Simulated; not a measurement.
LiSiOF: results and run times by method

LiSiOF (SMILES O=[Si+][Li-][F]) has 4 atoms, and is taken here as neutral and with spin multiplicity 1. A run at the r²SCAN-D4/def2-SVP level (55 basis functions) needed 2.3 s, on 1 thread of an Intel Xeon at 2.5 GHz (Skylake/Cascade Lake). Every run below took under ten seconds.

Neighbour distances: Si–O 1.50 Å, Li–Si 2.60 Å, Li–F 1.57 Å. Single points, run with an electronic-structure code. Each one ran with 1 thread of an Intel Xeon at 2.5 GHz (Skylake/Cascade Lake).

Method     Basis                    Energy (hartree)  Wall time  Notes
r²SCAN-D4  def2-SVP (55 functions)  −471.78470        2.3 s      no search from other starts
HF         STO-3G (24 functions)    −464.79411        0.55 s

No cost ratio is given, since the runs differ in settings.

The r²SCAN-D4/def2-SVP run was launched with:
    dft run input.yaml --threads 1 --pin off --max-ram 2610MiB --events-out events.jsonl --progress --plain --runs-dir runs

Each time is the wall time of a single run on a host shared with other jobs, which makes it rough. The times of the program are those of a development build of December 2026. Unless noted, its times include a search for a lower state from other starts. Results belong to these settings; their convergence is not shown here.
